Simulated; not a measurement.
# TaN at 3 levels of theory: results, times and hardware

The system is a periodic cell of composition TaN. A run at the r²SCAN level (32 atoms, 3×3×3 k mesh) took 3.4 s, on one NVIDIA H100 GPU and 2 threads of an AMD EPYC 7R13 (Zen 3).

Cell: 32 atoms, space group Fm-3m, edges of 7.650 Å, angles of 109.5°, 10.77 Å³ per atom. Single points with forces and stress, computed with an electronic-structure code. Settings: a 3×3×3 k mesh; no spin polarisation. Each run used one NVIDIA H100 GPU and 2 threads of an AMD EPYC 7R13 (Zen 3).
- LDA (plane waves to 420 eV with PAW): 3.4 s; no gap, pressure −15.5 GPa
- PBEsol (plane waves to 420 eV with PAW): 3.0 s; no gap, pressure −9.0 GPa
- r²SCAN (plane waves to 500 eV with PAW): 3.4 s; no gap, pressure −4.3 GPa

No ratio to LDA is drawn for r²SCAN, since the runs differ in settings. A busy host probably lengthened the run of LDA.

Each time is the wall time of a single run on a host shared with other jobs, which makes it rough. Other jobs may have used the GPU too. The program was a development build of December 2026, and later builds may differ in speed. The results hold for the settings shown, and need not be converged.
